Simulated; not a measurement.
# Timings for K16Ta16HO48: PBE, HSE06 and more

The system is a supercell of composition K16Ta16HO48 with a charge of +1 per cell. A run at the HSE06 level (81 atoms, 1×1×1 k mesh) took 1.7 min, on 8 threads of an Arm Neoverse V2. Every run below took under five minutes.

Cell: 81 atoms, edges of 11.379 Å, angles of 60°, 12.86 Å³ per atom. Single points with forces, run with an electronic-structure code. Settings: no spin polarisation. Each one ran with 8 threads of an Arm Neoverse V2.
- PBE (plane waves to 420 eV with PAW (an earlier set); 1×1×1 shifted mesh): 12 s; gap 2.68 eV, largest force 0.349 eV/Å
- r²SCAN (plane waves to 500 eV with PAW (an earlier set); 1×1×1 mesh): 12 s; gap 2.82 eV, largest force 0.162 eV/Å
- HSE06 (plane waves to 420 eV with PAW (an earlier set); 1×1×1 mesh): 1.7 min; gap 3.82 eV, largest force 0.285 eV/Å

No ratio to PBE is drawn for r²SCAN or HSE06, since the runs differ in settings.

The HSE06 run was launched with `dft run input.yaml --threads 8 --pin off --max-ram 19783MiB --backend cpu --events-out ev --progress --plain --runs-dir out`.

Times are wall-clock times, each measured once on a shared host, where other jobs can slow it. The times of the program are those of a development build of December 2026. Gaps lie between the cell's highest filled and lowest empty level on the k mesh. Results belong to these settings; their convergence is not shown here.
